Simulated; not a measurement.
C3HFK: results and run times by method

C3HFK (SMILES [CH]=C=[C](F)[K]) has 6 atoms, and is taken here as neutral and with spin multiplicity 2. A run at the r²SCAN-D4/def2-SVP level (85 basis functions) needed 4.5 s, on 2 threads of an Intel Xeon at 2.7 GHz. Every run below took under ten seconds.

Neighbour distances: K–C 2.66 Å, C–F 1.41 Å, C–C 1.22 to 1.36 Å, C–H 1.05 Å. Single points, computed with an electronic-structure code. Settings: unrestricted. Each run used 2 threads of an Intel Xeon at 2.7 GHz.

Method     Basis                    Energy (hartree)  Wall time  Notes
r²SCAN-D4  def2-SVP (85 functions)  −814.15403        4.5 s      no search from other starts
HF         STO-3G (34 functions)    −803.75242        1.1 s

No cost ratio is given, since the runs differ in settings. ⟨S²⟩ of the unrestricted determinant reaches 1.33, against 0.75 for a pure spin state.

The r²SCAN-D4/def2-SVP run was launched with:
    dft run input.yaml --threads 2 --pin off --max-ram 4350MiB --events-out events.jsonl --progress --plain --runs-dir runs

Each time is the wall time of a single run on a host shared with other jobs, which makes it rough. The times of the program are those of a development build of December 2026. Unless noted, its times include a search for a lower state from other starts. The results hold for the settings shown, and need not be converged.
